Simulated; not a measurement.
# PdS3: results and run times by method

PdS3 has 4 atoms, and is taken here as neutral and with spin multiplicity 3, which need not be its ground state. A run at the PBE0-D4/def2-TZVPD level (178 basis functions) finished in 18 s, on 4 threads of an Arm Neoverse V1.

Neighbour distances: Pd–S 2.18 to 2.36 Å, S–S 2.05 Å. Single points, computed with an electronic-structure code. Settings: def2-TZVPD (178 functions); unrestricted; no search from other starts; core potential. Each run used 4 threads of an Arm Neoverse V1.
- PBE-D4 (started from an earlier run): 4.9 s; energy −1322.08995 hartree
- r²SCAN-D4 (started from an earlier run): 12 s; energy −1322.52689 hartree
- PBE0-D4: 18 s; energy −1322.11852 hartree

No ratio to PBE-D4 is drawn for r²SCAN-D4 or PBE0-D4, because of different settings or a start from an earlier run.

The PBE0-D4 run was launched with `dft run in.yaml --threads 4 --pin off --events-out ev --progress --plain --max-ram 3916MiB`.

Each time is the wall time of a single run on a host shared with other jobs, which makes it rough. The program was a development build of December 2026, and later builds may differ in speed. The results hold for the settings shown, and need not be converged.
